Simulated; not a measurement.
# Timings for AlI3: LDA, CCSD(T) and more

AlI3 (SMILES [I][Al]([I])[I]) has 4 atoms, and is taken here as neutral and with spin multiplicity 1. A run at the CCSD(T)/def2-TZVPP level (192 basis functions) finished in 24 s, on 4 threads of an Arm Neoverse V1.

Neighbour distances: Al–I 2.45 Å. Single points, computed with an electronic-structure code. Settings: core potential. Each one ran with 4 threads of an Arm Neoverse V1.

| Method | Basis | Energy (hartree) | Correlation energy (hartree) | HOMO–LUMO gap (eV) | Wall time | Notes |
| --- | --- | --- | --- | --- | --- | --- |
| LDA | def2-TZVPP (192 functions) | −1133.46100 | – | 3.85 | 1.1 s |  |
| revPBE-D4 | def2-TZVPP (192 functions) | −1135.82838 | – | 4.02 | 1.6 s |  |
| B97M-V | def2-TZVPP (192 functions) | −1135.64128 | – | 4.57 | 8.0 s |  |
| r²SCAN-D4 | def2-TZVPP (192 functions) | −1136.07709 | – | 4.57 | 4.4 s | also forces |
| BHLYP-D4 | def2-TZVPP (192 functions) | −1135.62330 | – | 7.57 | 4.0 s |  |
| HSE06-D4 | def2-TZVPP (192 functions) | −1135.67572 | – | 5.07 | 3.3 s |  |
| PBE0-D4 | def2-TZVPP (192 functions) | −1135.68604 | – | 5.82 | 2.9 s |  |
| B2PLYP | def2-TZVPP (192 functions) | −1135.13498 | – | – | 5.5 s | 17 frozen orbitals |
| MP2 | def2-QZVPP (316 functions) | −1134.18906 | −2.07099 | – | 11 s | 17 frozen orbitals |
| RPA@PBE | def2-TZVPP (192 functions) | −1134.00139 | −1.93647 | – | 5.5 s | 17 frozen orbitals |
| CCSD(T) | def2-TZVPP (192 functions) | −1133.60613 | −1.49760 | – | 24 s | 17 frozen orbitals |

At the same numerical settings on the same kind of machine, B2PLYP/def2-TZVPP took about 5.2 times as long as LDA/def2-TZVPP, RPA@PBE/def2-TZVPP about 5.2 times and CCSD(T)/def2-TZVPP about 23 times. No ratio to LDA/def2-TZVPP is drawn for r²SCAN-D4/def2-TZVPP or MP2/def2-QZVPP, since the runs differ in settings.

The CCSD(T)/def2-TZVPP run was launched with `dft run in.yaml --threads 4 --pin off --events-out ev --progress --plain --max-ram 10444MiB`.

Times are wall-clock times, each measured once on a shared host, where other jobs can slow it. The times of the program are those of a development build of December 2026. Unless noted, its times include a search for a lower state from other starts. The results hold for the settings shown, and need not be converged.
